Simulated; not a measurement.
# The cost of calculations on CHGeN

CHGeN has 4 atoms, and is taken here with a charge of +1 and with spin multiplicity 2. A run at the CCSDT(Q)/cc-pVDZ level (60 basis functions) finished in 4.5 min, on 1 thread of an Intel Xeon at 2.5 GHz. Every run below took under five minutes.

Neighbour distances: Ge–C 1.88 Å, C–N 1.16 Å, Ge–H 1.54 Å. Single points, run with an electronic-structure code. Settings: cc-pVDZ (60 functions); unrestricted. Each run used 1 thread of an Intel Xeon at 2.5 GHz.

| Method | Energy (hartree) | Correlation energy (hartree) | Wall time | Notes |
| --- | --- | --- | --- | --- |
| PBE | −2169.59586 | – | 3.0 s |  |
| r²SCAN | −2169.95118 | – | 8.5 s |  |
| HF | −2167.87165 | – | 22 s |  |
| B3LYP | −2170.06364 | – | 6.0 s |  |
| PBE0 | −2169.64372 | – | 6.5 s |  |
| ωB97M-V | −2169.87915 | – | 18 s |  |
| B2PLYP | −2169.52050 | – | 12 s | 16 frozen orbitals |
| MP2 | −2168.20815 | −0.33650 | 26 s | 11 frozen orbitals |
| RPA@PBE | −2168.36819 | −0.54142 | 6.0 s | 16 frozen orbitals |
| CCSD(T) | −2168.23355 | −0.36190 | 91 s | 16 frozen orbitals |
| BCCD(T) | −2168.23398 | −0.36233 | 87 s | 16 frozen orbitals |
| CCSDT(Q) | −2168.23656 | −0.36490 | 4.5 min | 16 frozen orbitals |

No ratio to PBE is drawn for the higher levels, because of searches for a lower state. CCSDT(Q) lies 3.01 millihartree below CCSD(T). The T1 diagnostic reaches 0.049, so coupled cluster is less dependable here than usual. A busy host probably lengthened the run of HF.

The CCSDT(Q) run was launched with `dft run in.yaml --threads 1 --pin off --events-out ev --progress --plain --max-ram 2393MiB`.

Each time is the wall time of a single run on a shared host, where other jobs can slow it. The program was a development build of December 2026, and later builds may differ in speed. Unless noted, its times include a search for a lower state from other starts. The results hold for the settings shown, and need not be converged.
